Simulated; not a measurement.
# How long does r²SCAN take for Nb3BiN3?

The system is a crystal of composition Nb3BiN3. A run at the r²SCAN level (7 atoms, 10×10×4 k mesh) took 40 s, on 1 thread of an Arm Neoverse V2.

Cell: 7 atoms, space group P4/mmm, edges of 3.075, 3.075 and 11.016 Å, angles of 90°, 14.88 Å³ per atom. Single points with forces and stress, run with an electronic-structure code. Settings: no spin polarisation. Each run used 1 thread of an Arm Neoverse V2.
- PBE (plane waves to 420 eV with PAW; 8×8×2 mesh): 7.7 s; no gap, pressure 0.1 GPa, largest force 0.152 eV/Å
- r²SCAN (plane waves to 500 eV with PAW; 10×10×4 mesh): 40 s; no gap, pressure −1.7 GPa, largest force 0.120 eV/Å

No ratio is drawn from the two times, since the runs differ in settings.

The r²SCAN run was launched with `dft run input.yaml --threads 1 --pin off --max-ram 2560MiB --backend cpu --events-out ev --progress --plain --runs-dir out`.

Each time is the wall time of a single run on a shared host, where other jobs can slow it. The program was a development build of December 2026, and later builds may differ in speed. Results belong to these settings; their convergence is not shown here.
